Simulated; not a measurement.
# C6H9AlO at 2 levels of theory: results, times and hardware

C6H9AlO (SMILES C[c-]1[cH+][c-]2[o+]([cH+]1)[AlH2-][CH2]2) has 17 atoms, and is taken here as neutral and with spin multiplicity 1. A run at the CCSD(T)/def2-SVP level (161 basis functions) finished in 48 s, on 4 threads of an Arm Neoverse V2.

Neighbour distances include: Al–O 2.12 Å, Al–C 2.01 Å, C–O 1.37 to 1.41 Å, C–C 1.36 to 1.49 Å. Single points, run with an electronic-structure code. Each one ran with 4 threads of an Arm Neoverse V2.

| Method | Basis | Energy (hartree) | Correlation energy (hartree) | Wall time | Notes |
| --- | --- | --- | --- | --- | --- |
| MP2 | def2-TZVPP (385 functions) | −550.61209 | −1.29495 | 14 s | 12 frozen orbitals |
| CCSD(T) | def2-SVP (161 functions) | −550.05484 | −1.16154 | 48 s | 12 frozen orbitals |

No ratio is drawn from the two times, since the runs differ in settings.

The CCSD(T)/def2-SVP run was launched with `dft run input.yaml --threads 4 --pin off --max-ram 7830MiB --events-out events.jsonl --progress --plain --runs-dir runs`.

Times are wall-clock times, each measured once on a host shared with other jobs, which makes it rough. The times of the program are those of a development build of December 2026. Unless noted, its times include a search for a lower state from other starts. Results belong to these settings; their convergence is not shown here.
